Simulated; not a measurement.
# What PBE and r²SCAN cost for LuScCu2

The system is a crystal of composition LuScCu2. A relaxation of cell and atoms at the r²SCAN level (4 atoms, 12×12×12 k mesh) finished in 2.8 min, on 1 thread of an Arm Neoverse V1. Every run below took under five minutes.

Starting cell: 4 atoms, space group Fm-3m, edges of 4.668 Å, angles of 60°, 17.98 Å³ per atom. Relaxations of cell and atoms, computed with an electronic-structure code. Settings: a 12×12×12 k mesh; no spin polarisation. Hardware for each run: 1 thread of an Arm Neoverse V1.

| Method | Basis | Relaxed volume (Å³/atom) | Gap (eV) | Wall time |
| --- | --- | --- | --- | --- |
| PBE | PAW, 420 eV | 18.48 | none | 89 s |
| r²SCAN | PAW, 500 eV | 18.01 | none | 2.8 min |

No cost ratio is given, since the runs differ in settings.

The r²SCAN run was launched with `dft run input.yaml --threads 1 --pin off --max-ram 2560MiB --backend cpu --events-out ev --progress --plain --runs-dir out`.

Each time is the wall time of a single run on a host shared with other jobs, which makes it rough. The times of the program are those of a development build of December 2026. Results belong to these settings; their convergence is not shown here.
